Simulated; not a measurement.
# CH2AlB at 2 levels of theory: results, times and hardware

CH2AlB (SMILES [B]1=[CH][AlH]1) has 5 atoms, and is taken here as neutral and with spin multiplicity 1. A run at the r²SCAN-D4/def2-SVP level (56 basis functions) finished in 1.1 s, on 1 thread of an Intel Xeon Platinum 8259CL (Cascade Lake).

Neighbour distances include: Al–C 2.06 Å, Al–B 1.93 Å, B–C 1.40 Å, Al–H 1.63 Å. Single points, run with an electronic-structure code. Each one ran with 1 thread of an Intel Xeon Platinum 8259CL (Cascade Lake).

| Method | Basis | Energy (hartree) | Wall time | Notes |
| --- | --- | --- | --- | --- |
| r²SCAN-D4 | def2-SVP (56 functions) | −306.26932 | 1.1 s | no search from other starts |
| HF | STO-3G (21 functions) | −301.74148 | 0.16 s |  |

No cost ratio is given, since the runs differ in settings.

The r²SCAN-D4/def2-SVP run was launched with `dft run input.yaml --threads 1 --pin off --max-ram 2610MiB --events-out events.jsonl --progress --plain --runs-dir runs`.

Times are wall-clock times, each measured once on a shared host, where other jobs can slow it. The times of the program are those of a development build of December 2026. Unless noted, its times include a search for a lower state from other starts. The results hold for the settings shown, and need not be converged.
